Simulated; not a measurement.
# What r²SCAN and CCSD(T) cost for C3H3ClN2O

C3H3ClN2O (SMILES Oc1c[nH]nc1Cl) has 10 atoms, and is taken here as neutral and with spin multiplicity 1. A run at the CCSD(T)/def2-SVP level (117 basis functions) needed 36 s, on 2 threads of an Arm Neoverse N1.

Neighbour distances include: C–Cl 1.73 Å, C–O 1.35 Å, N–N 1.33 Å, C–N 1.32 to 1.37 Å. Single points, computed with an electronic-structure code. Each run used 2 threads of an Arm Neoverse N1.

| Method | Basis | Energy (hartree) | Correlation energy (hartree) | Wall time | Notes |
| --- | --- | --- | --- | --- | --- |
| MP2 | def2-TZVPP (270 functions) | −759.99248 | −1.30281 | 17 s | 11 frozen orbitals |
| CCSD(T) | def2-SVP (117 functions) | −759.28777 | −1.10514 | 36 s | 11 frozen orbitals |

No cost ratio is given, since the runs differ in settings.

Another geometry was used too. Neighbour distances include: C–Cl 1.71 Å, C–O 1.35 Å, N–N 1.33 Å, C–N 1.32 to 1.35 Å. Single point, run with an electronic-structure code. Settings: def2-SVP (117 functions); no search from other starts. r²SCAN-D4 took 4.2 s on 2 threads of an Arm Neoverse N1. Result: energy −760.46396 hartree, HOMO–LUMO gap 5.08 eV.

The CCSD(T)/def2-SVP run was launched with `dft run input.yaml --threads 2 --pin off --max-ram 5220MiB --events-out events.jsonl --progress --plain --runs-dir runs`.

Times are wall-clock times, each measured once on a host shared with other jobs, which makes it rough. The program was a development build of December 2026, and later builds may differ in speed. Unless noted, its times include a search for a lower state from other starts. The results hold for the settings shown, and need not be converged.
